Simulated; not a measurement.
# C4H5NO at 2 levels of theory: results, times and hardware

C4H5NO has 11 atoms, and is taken here with a charge of −1 and with spin multiplicity 2. A run at the RPA@HF/STO-3G level (35 basis functions) finished in 0.30 s, on 4 threads of an Arm Neoverse V2. Every run below took under ten seconds.

Neighbour distances: C–O 1.36 to 1.38 Å, C–N 1.26 to 1.46 Å, C–C 1.32 to 1.51 Å, C–H 1.08 to 1.09 Å. Single points, computed with an electronic-structure code. Settings: unrestricted. Each run used 4 threads of an Arm Neoverse V2.

| Method | Basis | Energy (hartree) | Correlation energy (hartree) | Wall time | Notes |
| --- | --- | --- | --- | --- | --- |
| PBE | def2-TZVP (216 functions) | −285.08657 | – | 5.0 s |  |
| RPA@HF | STO-3G (35 functions) | −280.16563 | −0.33865 | 0.30 s | 6 frozen orbitals |

No ratio is drawn from the two times, since the runs differ in settings.

The RPA@HF/STO-3G run was launched with `dft run in.yaml --threads 4 --pin off --events-out ev --progress --plain --max-ram 10444MiB`.

Times are wall-clock times, each measured once on a host shared with other jobs, which makes it rough. The program was a development build of December 2026, and later builds may differ in speed. Unless noted, its times include a search for a lower state from other starts. The results hold for the settings shown, and need not be converged.
